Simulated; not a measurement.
# Timings for SiNH3OF: r²SCAN, CCSD(T) and more

SiNH3OF (SMILES N=[Si]([OH2+])F) has 7 atoms, and is taken here with a charge of +1 and with spin multiplicity 1. A run at the CCSD(T)/def2-TZVP level (148 basis functions) finished in 22 s, on 1 thread of an Intel Xeon Platinum 8375C (Ice Lake).

Neighbour distances include: Si–F 1.56 Å, Si–O 1.78 Å, Si–N 1.59 Å, O–H 0.97 to 0.98 Å. Single points, computed with an electronic-structure code. Each run used 1 thread of an Intel Xeon Platinum 8375C (Ice Lake).

| Method | Basis | Energy (hartree) | Wall time | Notes |
| --- | --- | --- | --- | --- |
| r²SCAN-D4 | def2-SVP (75 functions) | −520.45097 | 1.1 s | no search from other starts |
| HF | STO-3G (27 functions) | −512.72208 | 0.16 s |  |

No ratio is drawn from the two times, since the runs differ in settings.

Another geometry was used too. Neighbour distances include: Si–F 1.58 Å, Si–O 1.78 Å, Si–N 1.55 Å, O–H 0.98 Å. Single point, computed with an electronic-structure code. Settings: def2-TZVP (148 functions). CCSD(T) (8 frozen orbitals) took 22 s on 1 thread of an Intel Xeon Platinum 8375C (Ice Lake). Result: energy −520.15275 hartree, correlation energy −0.83964 hartree.

The CCSD(T)/def2-TZVP run was launched with `dft run input.yaml --threads 1 --pin off --max-ram 2610MiB --events-out events.jsonl --progress --plain --runs-dir runs`.

Times are wall-clock times, each measured once on a shared host, where other jobs can slow it. The times of the program are those of a development build of December 2026. Unless noted, its times include a search for a lower state from other starts. The results hold for the settings shown, and need not be converged.
